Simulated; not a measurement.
# How long does PBE-QIDH take for C4H8S?

C4H8S has 13 atoms, and is taken here with a charge of +1 and with spin multiplicity 2. A run at the PBE-QIDH/cc-pVDZ level (114 basis functions) needed 8.5 s, on 4 threads of an AMD EPYC 7R13 (Zen 3). Every run below took under ten seconds.

Neighbour distances: C–S 1.74 to 1.81 Å, C–C 1.33 to 1.52 Å, C–H 1.08 to 1.09 Å. Single point with forces, run with an electronic-structure code. Settings: cc-pVDZ (114 functions); unrestricted. PBE-QIDH (9 frozen orbitals) took 8.5 s on 4 threads of an AMD EPYC 7R13 (Zen 3). Result: energy −554.61230 hartree.

Another geometry was used too. Neighbour distances: C–S 1.61 to 1.84 Å, C–C 1.42 to 1.55 Å, C–H 1.04 to 1.23 Å. The geometry need not be a minimum. Single point, run with an electronic-structure code. Settings: 6-31++G** (142 functions); unrestricted. wPBEh took 4.9 s on 4 threads of an AMD EPYC 7R13 (Zen 3). Result: energy −554.74921 hartree.

The PBE-QIDH/cc-pVDZ run was launched with `dft run in.yaml --threads 4 --pin off --events-out ev --progress --plain --max-ram 10444MiB`.

Times are wall-clock times, each measured once on a host shared with other jobs, which makes it rough. The times of the program are those of a development build of December 2026. Unless noted, its times include a search for a lower state from other starts. Results belong to these settings; their convergence is not shown here.
